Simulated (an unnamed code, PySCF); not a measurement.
# GeCl4: results and run times by method

GeCl4 has 5 atoms, and is taken here with a charge of +1 and with spin multiplicity 2.

Neighbour distances: Ge–Cl 2.09 to 2.24 Å. Single points, run with the unnamed code. Settings: def2-SVP (104 functions); unrestricted. Hardware for each run: 1 thread of an Intel Xeon Platinum 8259CL (Cascade Lake).

| Method | Energy (hartree) | Correlation energy (hartree) | Wall time | Notes |
| --- | --- | --- | --- | --- |
| BLYP | −3916.77833 | – | 17 s |  |
| PBE | −3915.67206 | – | 15 s |  |
| r²SCAN | −3916.61325 | – | 34 s |  |
| HF | −3912.29048 | – | 23 s |  |
| B3LYP | −3916.82047 | – | 12 s |  |
| PBE0-D4 | −3915.86958 | – | 14 s |  |
| ωB97M-V | −3916.53336 | – | 48 s |  |
| B2PLYP | −3915.76391 | – | 15 s | 29 frozen orbitals |
| MP2 | −3913.03243 | −0.74195 | 24 s | 29 frozen orbitals |
| RPA@PBE | −3913.39867 | −1.17354 | 28 s | 29 frozen orbitals |

No ratio to PBE is drawn for the higher levels, because of searches for a lower state.

Another geometry was used too. Neighbour distances: Ge–Cl 2.06 to 2.19 Å. Single points, run with PySCF 2.14.0. Settings: unrestricted; density fitting.

| Method | Basis | Energy (hartree) | Correlation energy (hartree) | Notes |
| --- | --- | --- | --- | --- |
| PBE-D4 | def2-TZVPP (216 functions) | −3916.58402 | – |  |
| r²SCAN-D4 | def2-TZVPP (216 functions) | −3917.50681 | – |  |
| ωB97M-V | def2-TZVPP (216 functions) | −3917.42449 | – |  |
| PBE-QIDH | def2-TZVPP (216 functions) | −3916.04637 | – | 34 frozen orbitals |
| CCSD(T) | def2-SVP (104 functions) | −3913.09628 | −0.80498 | 29 frozen orbitals |

The CCSD(T)/def2-SVP run was launched with `python input.py`.

Times are wall-clock times, each measured once on a host shared with other jobs, which makes it rough. The unnamed code was a development build of December 2026, and later builds may differ in speed. Unless noted, its times include a search for a lower state from other starts. The results hold for the settings shown, and need not be converged.
